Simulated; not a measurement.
# Timings for C2H4BSi: PBE, CCSD(T) and more

C2H4BSi has 8 atoms, and is taken here with a charge of −1 and with spin multiplicity 1. A run at the CCSD(T)/def2-TZVPPD level (227 basis functions) finished in 1.9 min, on 2 threads of an Intel Xeon 6975P-C (Granite Rapids). Every run below took under five minutes.

Neighbour distances include: Si–C 1.89 to 1.93 Å, B–Si 2.01 Å, C–C 1.37 Å, B–C 1.42 Å. Single points, run with an electronic-structure code. Settings: def2-TZVPPD (227 functions). Each run used 2 threads of an Intel Xeon 6975P-C (Granite Rapids).
- PBE-D4: 1.7 s; energy −392.63369 hartree
- r²SCAN-D4: 2.8 s; energy −392.83169 hartree
- B3LYP-D4: 2.1 s; energy −392.95614 hartree
- PBE0-D4: 2.0 s; energy −392.66782 hartree, HOMO–LUMO gap 3.49 eV
- ωB97M-V: 6.5 s; energy −392.84358 hartree
- CCSD(T) (8 frozen orbitals): 1.9 min; energy −392.22303 hartree, correlation energy −0.63456 hartree

On like hardware and at like settings, r²SCAN-D4 took about 1.7 times as long as PBE-D4, ωB97M-V about 3.8 times and CCSD(T) about 68 times. The highest filled level lies above zero in at least one run, where the extra charge is then held only by the finite basis.

The CCSD(T) run was launched with `dft run in.yaml --threads 2 --pin off --events-out ev --progress --plain --max-ram 4352MiB`.

Each time is the wall time of a single run on a shared host, where other jobs can slow it. The program was a development build of December 2026, and later builds may differ in speed. Unless noted, its times include a search for a lower state from other starts. Results belong to these settings; their convergence is not shown here.
